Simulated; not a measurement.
# How long does RPA@PBE take for Sn8?

Sn8 has 8 atoms, and is taken here as neutral and with spin multiplicity 1. A run at the RPA@PBE/def2-SVP level (208 basis functions) took 19 s, on 4 threads of an Arm Neoverse V2, building on an earlier run. Every run below took under a minute.

Neighbour distances: Sn–Sn 2.84 to 3.19 Å. Single points, run with an electronic-structure code. Settings: no search from other starts; core potential; started from an earlier run. Each run used 4 threads of an Arm Neoverse V2.
- PBE-D4 (def2-SVP, 208 functions): 5.0 s; energy −1714.78069 hartree, HOMO–LUMO gap 1.03 eV
- r²SCAN-D4 (def2-TZVP, 400 functions): 25 s; energy −1715.42962 hartree, HOMO–LUMO gap 1.18 eV
- PBE0-D4 (def2-SVP, 208 functions): 13 s; energy −1714.81515 hartree, HOMO–LUMO gap 2.14 eV
- MP2 (def2-SVP, 208 functions; 32 frozen orbitals): 14 s; energy −1707.89602 hartree, correlation energy −0.89115 hartree
- RPA@PBE (def2-SVP, 208 functions; 32 frozen orbitals): 19 s; energy −1708.21771 hartree, correlation energy −1.31441 hartree

No ratio to PBE-D4/def2-SVP is drawn for the higher levels, because of different settings or a start from an earlier run.

The RPA@PBE/def2-SVP run was launched with `dft run in.yaml --threads 4 --pin off --events-out ev --progress --plain --max-ram 6963MiB`.

Times are wall-clock times, each measured once on a host shared with other jobs, which makes it rough. The program was a development build of December 2026, and later builds may differ in speed. Results belong to these settings; their convergence is not shown here.
